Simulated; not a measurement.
# C2H10B2: results and run times by method

C2H10B2 has 14 atoms, and is taken here as neutral and with spin multiplicity 3, which need not be its ground state. A run at the CCSD/6-31G* level (76 basis functions) took 19 s, on 4 threads of an Arm Neoverse V2. Every run below took under a minute.

Neighbour distances: B–C 1.58 Å, B–B 1.79 Å, C–H 1.10 Å, B–H 1.21 to 1.37 Å. Single points, run with an electronic-structure code. Settings: unrestricted; no search from other starts. Each run used 4 threads of an Arm Neoverse V2.

| Method | Basis | Energy (hartree) | Correlation energy (hartree) | Wall time | Notes |
| --- | --- | --- | --- | --- | --- |
| PBE-D4 | def2-TZVP (184 functions) | −131.54649 | – | 1.9 s | started from an earlier run |
| r²SCAN-D4 | def2-TZVP (184 functions) | −131.65896 | – | 4.0 s | started from an earlier run |
| PBE0-D4 | def2-TZVP (184 functions) | −131.56394 | – | 2.5 s |  |
| CCSD | 6-31G* (76 functions) | −131.13341 | −0.51420 | 19 s | 4 frozen orbitals |

No ratio to PBE-D4/def2-TZVP is drawn for r²SCAN-D4/def2-TZVP, PBE0-D4/def2-TZVP or CCSD/6-31G*, because of different settings or a start from an earlier run. The T1 diagnostic reaches 0.086, so coupled cluster is less dependable here than usual.

The CCSD/6-31G* run was launched with `dft run in.yaml --threads 4 --pin off --events-out ev --progress --plain --max-ram 3916MiB`.

Times are wall-clock times, each measured once on a host shared with other jobs, which makes it rough. The program was a development build of December 2026, and later builds may differ in speed. The results hold for the settings shown, and need not be converged.
